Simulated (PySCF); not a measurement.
# Timings for C6H13Cl: B97-D, PBE0 and more

C6H13Cl (SMILES CC(C)C(C)CCl) has 20 atoms, and is taken here as neutral and with spin multiplicity 1. An NMR calculation at the PBE0/pcSseg-1 level (191 basis functions) finished in 39 s in PySCF, on 1 thread of an Arm Neoverse V1. Every run below took under five minutes.

Neighbour distances: C–Cl 1.79 Å, C–C 1.52 to 1.55 Å, C–H 1.09 to 1.10 Å. NMR calculations, run with PySCF 2.14.0 (with in-house routines). Settings: density fitting. Each run used 1 thread of an Arm Neoverse V1.

| Method | Basis | Mean C shielding (ppm) | Mean H shielding (ppm) | HOMO–LUMO gap (eV) | Wall time | Notes |
| --- | --- | --- | --- | --- | --- | --- |
| B97-D | 6-31++G** (208 functions) | 161.0 | 30.43 | 6.18 | 60 s |  |
| BHandHLYP | ANO-RCC-VDZP (167 functions) | 158.9 | 30.51 | 10.16 | 51 s | also field gradients |
| PBE0 | pcSseg-1 (191 functions) | 154.4 | 30.27 | 9.00 | 39 s | also field gradients and fields on a grid |

No ratio to B97-D/6-31++G** is drawn for BHandHLYP/ANO-RCC-VDZP or PBE0/pcSseg-1, since the runs differ in settings.

Times are wall-clock times, each measured once on a host shared with other jobs, which makes it rough. The results hold for the settings shown, and need not be converged.
